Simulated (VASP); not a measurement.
# The cost of calculations on Zr3AlN4

The system is a crystal of composition Zr3AlN4. A run at the r²SCAN level (8 atoms, 10×8×6 k mesh) took 21 min in VASP, with 1 MPI rank on an Intel Xeon (Emerald Rapids).

Cell: 8 atoms, space group Pmmm, edges of 3.140, 4.513 and 6.433 Å, angles of 90°, 11.40 Å³ per atom. Single points with forces and stress, run with VASP 6.6.1. Settings: a 10×8×6 k mesh; no spin polarisation.

| Method | Basis | Gap (eV) | Pressure (GPa) | Largest force (eV/Å) | Wall time | Hardware |
| --- | --- | --- | --- | --- | --- | --- |
| PBE | PAW (Al, N, Zr_sv), 600 eV | none | 0.0 | 0.005 | 5.8 min | 1 MPI rank, AMD EPYC (Zen 5) |
| r²SCAN | PAW (Al, N, Zr_sv), 660 eV | none | −2.2 | 0.147 | 21 min | 1 MPI rank, Intel Xeon (Emerald Rapids) |

No ratio is drawn from the two times, since the runs differ in hardware and settings. The time of r²SCAN includes a first step with PBE, which took 5.5 min.

Each step of the r²SCAN run was launched with `mpirun -np 1 vasp_std > vasp.out`.

Each time is the wall time of a single run on a shared host, where other jobs can slow it. Results belong to these settings; their convergence is not shown here.
